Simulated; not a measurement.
# The cost of calculations on ZnSe2

ZnSe2 has 3 atoms, and is taken here with a charge of −1 and with spin multiplicity 2. A run at the CCSD(T)/def2-SVPD level (116 basis functions) needed 60 s, on 4 threads of an Arm Neoverse V2, building on an earlier run. Every run below took under five minutes.

Neighbour distances: Zn–Se 2.24 Å. Single points, computed with an electronic-structure code. Settings: unrestricted; no search from other starts; started from an earlier run. Hardware for each run: 4 threads of an Arm Neoverse V2.

| Method | Basis | Energy (hartree) | Correlation energy (hartree) | Wall time | Notes |
| --- | --- | --- | --- | --- | --- |
| PBE-D4 | def2-TZVPD (165 functions) | −6581.66477 | – | 14 s |  |
| r²SCAN-D4 | def2-TZVPD (165 functions) | −6582.61169 | – | 1.9 min | also forces |
| HF | def2-TZVPD (165 functions) | −6577.61650 | – | 11 s |  |
| LC-ωPBE | def2-TZVPD (165 functions) | −6581.73141 | – | 55 s |  |
| PBE0-D4 | def2-TZVPD (165 functions) | −6581.82652 | – | 27 s |  |
| ωB97X-V | def2-TZVPD (165 functions) | −6582.01101 | – | 98 s |  |
| MP2 | def2-TZVPD (165 functions) | −6578.55076 | −0.93426 | 84 s | 27 frozen orbitals |
| RPA@PBE | def2-TZVPD (165 functions) | −6578.85532 | −1.32983 | 2.5 min | 27 frozen orbitals |
| CCSD(T) | def2-SVPD (116 functions) | −6577.56081 | −0.77284 | 60 s | 27 frozen orbitals |

No ratio to PBE-D4/def2-TZVPD is drawn for the higher levels, because of different settings or a start from an earlier run.

The CCSD(T)/def2-SVPD run was launched with `dft run in.yaml --threads 4 --pin off --events-out ev --progress --plain --max-ram 3916MiB`.

Each time is the wall time of a single run on a host shared with other jobs, which makes it rough. The times of the program are those of a development build of December 2026. The results hold for the settings shown, and need not be converged.
